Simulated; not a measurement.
# The cost of calculations on C20H13F3O2S2

C20H13F3O2S2 (SMILES O=C([O-])C(F)(F)F.c1ccc([S+]2c3ccccc3Sc3ccccc32)cc1) has 40 atoms, and is taken here as neutral and with spin multiplicity 3, which need not be its ground state. A run at the PBE0-D4/def2-TZVP level (927 basis functions) finished in 13 s, on one NVIDIA H100 GPU and 2 threads of an AMD EPYC 7R13 (Zen 3).

Neighbour distances include: C–S 1.77 to 1.85 Å, C–F 1.34 to 1.35 Å, C–O 1.23 to 1.27 Å, C–C 1.39 to 1.55 Å. No bond of normal length joins C2F3O2 and C18H13S2, which come within 2.36 Å. Single points, computed with an electronic-structure code. Settings: def2-TZVP (927 functions); unrestricted; no search from other starts; density fitting. Each run used one NVIDIA H100 GPU and 2 threads of an AMD EPYC 7R13 (Zen 3).

| Method | Energy (hartree) | Wall time | Notes |
| --- | --- | --- | --- |
| PBE-D4 | −2014.99109 | 26 s | started from an earlier run |
| PBE0-D4 | −2015.07170 | 13 s |  |

No cost ratio is given, since the runs differ in settings.

The PBE0-D4 run was launched with `dft run in.yaml --threads 2 --pin off --events-out ev --progress --plain --max-ram 20480MiB --backend cuda --devices 0, --max-vram 18GiB`.

Each time is the wall time of a single run on a host shared with other jobs, which makes it rough. Other jobs may have used the GPU too. The program was a development build of December 2026, and later builds may differ in speed. The results hold for the settings shown, and need not be converged.
